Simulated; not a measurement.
How long does HSE06 take for Zr33O63?

The system is a supercell of composition Zr33O63 with a charge of +1 per cell. A run at the HSE06 level (96 atoms, 1×1×1 shifted k mesh) took 1.9 min, on one NVIDIA GB300 GPU and 8 threads of an Arm Neoverse V2. Every run below took under five minutes.

Cell: 96 atoms, edges of 10.256, 10.423 and 10.590 Å, angles of 90°, 99.6° and 90°, 11.63 Å³ per atom. Single point with forces, populations and analysis of states, computed with an electronic-structure code. Settings: plane waves to 420 eV with PAW; a 1×1×1 shifted k mesh; spin-polarised; symmetry off. HSE06 took 1.9 min on one NVIDIA GB300 GPU and 8 threads of an Arm Neoverse V2. Result: gap 1.21 eV, largest force 0.344 eV/Å, net moment 1.00 μB.

Starting cell: 96 atoms, edges of 10.256, 10.423 and 10.590 Å, angles of 90°, 99.6° and 90°, 11.63 Å³ per atom. Its atoms' positions may differ from those above. Relaxation of the atoms, run with an electronic-structure code. Further output: populations. Settings: plane waves to 420 eV with PAW; a 1×1×1 shifted k mesh; spin-polarised; symmetry off. PBEsol took 42 s on one NVIDIA GB300 GPU and 8 threads of an Arm Neoverse V2. Result: gap 0.53 eV, net moment 1.00 μB.

The HSE06 run was launched with:
    dft run in.yaml --threads 8 --pin off --max-ram 118750MiB --runs-dir r --events-out ev --progress --plain --backend cuda --devices 0,

Times are wall-clock times, each measured once on a host shared with other jobs, which makes it rough. Other jobs may have used the GPU too. The times of the program are those of a development build of December 2026. With spin, its times can include a search for a lower state. Gaps lie between the cell's highest filled and lowest empty level on the k mesh. Some runs may not have reached the lowest state. Results belong to these settings; their convergence is not shown here.
